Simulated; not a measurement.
What r²SCAN and CCSD(T) cost for C2H11NSeSi2

C2H11NSeSi2 (SMILES CC[SiH](N)[Se][SiH3]) has 17 atoms, and is taken here as neutral and with spin multiplicity 1. A run at the CCSD(T)/def2-SVP level (165 basis functions) needed 50 s, on 4 threads of an Arm Neoverse V2.

Neighbour distances include: Si–Se 2.29 to 2.34 Å, Si–N 1.74 Å, Si–C 1.89 Å, C–C 1.54 Å. Single points, run with an electronic-structure code. Each one ran with 4 threads of an Arm Neoverse V2.

Method   Basis                       Energy (hartree)  Correlation energy (hartree)  Wall time  Notes
MP2      def2-TZVPP (379 functions)  −3115.56547       −1.09726                      12 s       22 frozen orbitals
CCSD(T)  def2-SVP (165 functions)    −3114.81009       −1.00228                      50 s       22 frozen orbitals

No cost ratio is given, since the runs differ in settings.

Another geometry was used too. Neighbour distances include: Si–Se 2.27 to 2.34 Å, Si–N 1.72 Å, Si–C 1.90 Å, C–C 1.52 Å. Single point, run with an electronic-structure code. Settings: def2-SVP (165 functions); no search from other starts. r²SCAN-D4 took 2.5 s on 4 threads of an Arm Neoverse V2. Result: energy −3117.49071 hartree.

The CCSD(T)/def2-SVP run was launched with:
    dft run input.yaml --threads 4 --pin off --max-ram 7830MiB --events-out events.jsonl --progress --plain --runs-dir runs

Times are wall-clock times, each measured once on a host shared with other jobs, which makes it rough. The program was a development build of December 2026, and later builds may differ in speed. Unless noted, its times include a search for a lower state from other starts. Results belong to these settings; their convergence is not shown here.
